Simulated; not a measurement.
# How long does r²SCAN take for MgZn47O48?

The system is a supercell of composition MgZn47O48 with a charge of +1 per cell. A run at the r²SCAN level (96 atoms, 1×1×1 k mesh) took 3.9 s, on one NVIDIA H100 GPU and 4 threads of an AMD EPYC 7R13 (Zen 3).

Cell: 96 atoms, edges of 11.362, 11.362 and 10.588 Å, angles of 90°, 90° and 120°, 12.33 Å³ per atom. Single points with forces, computed with an electronic-structure code. Settings: spin-polarised; total moment held. Hardware for each run: one NVIDIA H100 GPU and 4 threads of an AMD EPYC 7R13 (Zen 3).
- PBE (plane waves to 420 eV with PAW (an earlier set); 2×2×2 shifted mesh; started from an earlier run; also populations, field gradients and analysis of states): 32 s; no gap, largest force 0.022 eV/Å, net moment 1.00 μB
- r²SCAN (plane waves to 500 eV with PAW (an earlier set); 1×1×1 mesh): 3.9 s; no gap, largest force 0.103 eV/Å, net moment 1.00 μB

No ratio is drawn from the two times, since the runs differ in settings.

Times are wall-clock times, each measured once on a shared host, where other jobs can slow it. Other jobs may have used the GPU too. The program was a development build of December 2026, and later builds may differ in speed. With spin, its times can include a search for a lower state. The 1×1×1 mesh is coarse, and a denser one would cost more. Results belong to these settings; their convergence is not shown here.
